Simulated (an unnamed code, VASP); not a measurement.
# The cost of calculations on Ti8C8

The system is a slab of composition Ti8C8. A relaxation of the atoms at the r²SCAN+rVV10 level (16 atoms, 16×12×1 k mesh) finished in 7.3 min in the unnamed code, on 4 threads of an Intel Xeon 6975P-C (Granite Rapids).

Starting cell: 16 atoms, edges of 3.056, 4.322 and 24.695 Å, angles of 90°. Relaxation of the atoms, computed with the unnamed code. Further output: fields on a grid. Settings: plane waves to 500 eV with PAW (an earlier set); a 16×12×1 k mesh; no spin polarisation. r²SCAN+rVV10 took 7.3 min on 4 threads of an Intel Xeon 6975P-C (Granite Rapids). Result: no gap.

Another structure of this composition: 16 atoms, edges of 3.034, 4.291 and 24.619 Å, angles of 90°. Single point with forces and stress, run with VASP 6.6.1. Settings: plane waves to 520 eV with PAW (C, Ti_sv); a 14×10×1 k mesh; no spin polarisation; PBE-D3(BJ). Result: no gap, largest force 0.014 eV/Å.

The r²SCAN+rVV10 run was launched with `dft run input.yaml --threads 4 --pin off --max-ram 10240MiB --backend cpu --events-out ev --progress --plain --runs-dir out`.

Each time is the wall time of a single run on a shared host, where other jobs can slow it. The unnamed code was a development build of December 2026, and later builds may differ in speed. The results hold for the settings shown, and need not be converged.
